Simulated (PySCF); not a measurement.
# Timings for C4H8O2S: KT3, PBE0 and more

C4H8O2S (SMILES COC=CS(C)=O) has 15 atoms, and is taken here as neutral and with spin multiplicity 1. An NMR calculation at the PBE0/pcSseg-1 level (166 basis functions) needed 14 s in PySCF, on 1 thread of an AMD EPYC 9R14 (Zen 4). Every run below took under a minute.

Neighbour distances include: S–O 1.46 Å, C–S 1.81 to 1.86 Å, C–O 1.34 to 1.41 Å, C–C 1.33 Å. NMR calculations, run with PySCF 2.14.0 (with in-house routines). Settings: density fitting.

| Method | Basis | Mean C shielding (ppm) | Mean H shielding (ppm) | HOMO–LUMO gap (eV) | Wall time | Hardware | Notes |
| --- | --- | --- | --- | --- | --- | --- | --- |
| KT3 | pcSseg-1 (166 functions) | 95.1 | 28.05 | 4.52 | 17 s | 1 thread, AMD EPYC 9R45 (Zen 5) | also field gradients and a triplet excitation |
| B3LYP | 3-21G (83 functions) | 123.0 | 29.44 | 6.09 | 3.1 s | 1 thread, AMD EPYC 9R45 (Zen 5) |  |
| PBE0 | pcSseg-1 (166 functions) | 91.1 | 27.93 | 6.63 | 14 s | 1 thread, AMD EPYC 9R14 (Zen 4) | also field gradients |

No ratio to KT3/pcSseg-1 is drawn for B3LYP/3-21G or PBE0/pcSseg-1, since the runs differ in hardware or settings.

Each time is the wall time of a single run on a host shared with other jobs, which makes it rough. The results hold for the settings shown, and need not be converged.
